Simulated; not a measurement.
C2H4AgCl: results and run times by method

C2H4AgCl has 8 atoms, and is taken here as neutral and with spin multiplicity 1. A run at the CCSD(T)/def2-TZVP level (163 basis functions) finished in 15 s, on 4 threads of an AMD EPYC 9R45 (Zen 5), building on an earlier run. Every run below took under a minute.

Neighbour distances: Ag–Cl 2.28 Å, Ag–C 2.24 Å, C–C 1.38 Å, C–H 1.10 Å. Single points, run with an electronic-structure code. Settings: no search from other starts. Each one ran with 4 threads of an AMD EPYC 9R45 (Zen 5).

Method     Basis                      Energy (hartree)  Correlation energy (hartree)  HOMO–LUMO gap (eV)  Wall time  Notes
PBE-D4     def2-TZVP (163 functions)  −685.61141        –                             3.06                0.55 s     core potential; started from an earlier run
revPBE-D4  def2-TZVP (163 functions)  −685.85880        –                             3.08                0.55 s     core potential; started from an earlier run
B97M-V     def2-TZVP (163 functions)  −685.76237        –                             3.46                2.0 s      core potential; started from an earlier run
r²SCAN-D4  def2-TZVP (163 functions)  −685.86456        –                             3.43                1.1 s      core potential; started from an earlier run
HF         STO-3G (50 functions)      −5678.31344       –                             11.08               0.15 s
B3LYP-D4   def2-TZVP (163 functions)  −685.97128        –                             4.67                0.70 s     core potential; started from an earlier run
HSE06-D4   def2-TZVP (163 functions)  −685.62245        –                             4.34                0.80 s     core potential; started from an earlier run
ωB97X-V    def2-TZVP (163 functions)  −685.76654        –                             9.55                1.9 s      core potential; started from an earlier run
RPA@PBE    def2-TZVP (163 functions)  −685.19737        −1.51176                      –                   1.3 s      7 frozen orbitals; core potential; started from an earlier run
CCSD(T)    def2-TZVP (163 functions)  −684.80561        −1.06230                      –                   15 s       7 frozen orbitals; core potential; started from an earlier run

No ratio to PBE-D4/def2-TZVP is drawn for the higher levels, because of a start from an earlier run.

The CCSD(T)/def2-TZVP run was launched with:
    dft run in.yaml --threads 4 --pin off --events-out ev --progress --plain --max-ram 3916MiB

Each time is the wall time of a single run on a shared host, where other jobs can slow it. The times of the program are those of a development build of December 2026. The results hold for the settings shown, and need not be converged.
